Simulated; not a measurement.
# The cost of calculations on C10H20CrN2O4

C10H20CrN2O4 has 37 atoms, and is taken here with a charge of +2 and with spin multiplicity 5, which need not be its ground state. A run at the PBE0-D4/def2-TZVP level (661 basis functions) took 8.5 s, on one NVIDIA H100 GPU and 2 threads of an AMD EPYC 7R13 (Zen 3).

Neighbour distances include: Cr–O 1.95 Å, Cr–N 2.09 Å, C–O 1.29 Å, C–C 1.41 to 1.50 Å. Single points, computed with an electronic-structure code. Settings: def2-TZVP (661 functions); unrestricted; no search from other starts; density fitting. Each run used one NVIDIA H100 GPU and 2 threads of an AMD EPYC 7R13 (Zen 3).
- PBE-D4 (started from an earlier run): 4.8 s; energy −1846.77152 hartree
- r²SCAN-D4 (started from an earlier run): 7.0 s; energy −1847.49174 hartree
- PBE0-D4: 8.5 s; energy −1846.80151 hartree

No ratio to PBE-D4 is drawn for r²SCAN-D4 or PBE0-D4, because of different settings or a start from an earlier run.

The PBE0-D4 run was launched with `dft run in.yaml --threads 2 --pin off --events-out ev --progress --plain --max-ram 22528MiB --backend cuda --devices 0, --max-vram 18GiB`.

Times are wall-clock times, each measured once on a shared host, where other jobs can slow it. Other jobs may have used the GPU too. The times of the program are those of a development build of December 2026. The results hold for the settings shown, and need not be converged.
